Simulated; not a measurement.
What PBE and CCSD(T) cost for LiBNH3Te

LiBNH3Te has 7 atoms, and is taken here as neutral and with spin multiplicity 1. A run at the CCSD(T)/def2-TZVPP level (173 basis functions) finished in 83 s, on 2 threads of an Arm Neoverse V2. Every run below took under five minutes.

Neighbour distances include: N–Te 2.14 Å, B–Te 2.40 Å, Li–Te 2.55 Å, B–N 1.45 Å. Single points, run with an electronic-structure code. Settings: def2-TZVPP (173 functions); core potential. Each run used 2 threads of an Arm Neoverse V2.

Method     Energy (hartree)  Correlation energy (hartree)  HOMO–LUMO gap (eV)  Wall time  Notes
PBE-D4     −356.89174        –                             –                   2.3 s
r²SCAN-D4  −357.07822        –                             –                   4.7 s
B3LYP-D4   −357.13739        –                             –                   2.8 s
PBE0-D4    −356.92037        –                             4.34                3.2 s
ωB97M-V    −356.95165        –                             –                   12 s
CCSD(T)    −356.25200        −0.85771                      –                   83 s       6 frozen orbitals

With matching settings and hardware, r²SCAN-D4 took about 2.0 times as long as PBE-D4, ωB97M-V about 5.2 times and CCSD(T) about 36 times.

The CCSD(T) run was launched with:
    dft run in.yaml --threads 2 --pin off --events-out ev --progress --plain --max-ram 4352MiB

Each time is the wall time of a single run on a host shared with other jobs, which makes it rough. The program was a development build of December 2026, and later builds may differ in speed. Unless noted, its times include a search for a lower state from other starts. Results belong to these settings; their convergence is not shown here.
